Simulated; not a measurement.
# How long does r²SCAN take for TlAlSe2?

The system is a crystal of composition TlAlSe2. A run at the r²SCAN level (8 atoms, 8×4×4 k mesh) finished in 26 s, on 2 threads of an AMD EPYC 7B13 (Zen 3).

Cell: 8 atoms, space group Pmmn, edges of 3.652, 5.864 and 9.255 Å, angles of 90°, 24.77 Å³ per atom. Single points with forces, stress and bands on a path, run with an electronic-structure code. Settings: an 8×4×4 k mesh; no spin polarisation. Each run used 2 threads of an AMD EPYC 7B13 (Zen 3).
- PBE (plane waves to 420 eV with PAW): 13 s; gap 0.52 eV, pressure 1.2 GPa, largest force 0.136 eV/Å
- r²SCAN (plane waves to 500 eV with PAW): 26 s; gap 0.80 eV, pressure 0.0 GPa, largest force 0.003 eV/Å

No cost ratio is given, since the runs differ in settings.

The r²SCAN run was launched with `dft run input.yaml --threads 2 --pin off --max-ram 3686MiB --backend cpu --events-out ev --progress --plain --runs-dir out`.

Times are wall-clock times, each measured once on a shared host, where other jobs can slow it. The times of the program are those of a development build of December 2026. Gaps are read on the k mesh, which can miss the band edges. The results hold for the settings shown, and need not be converged.
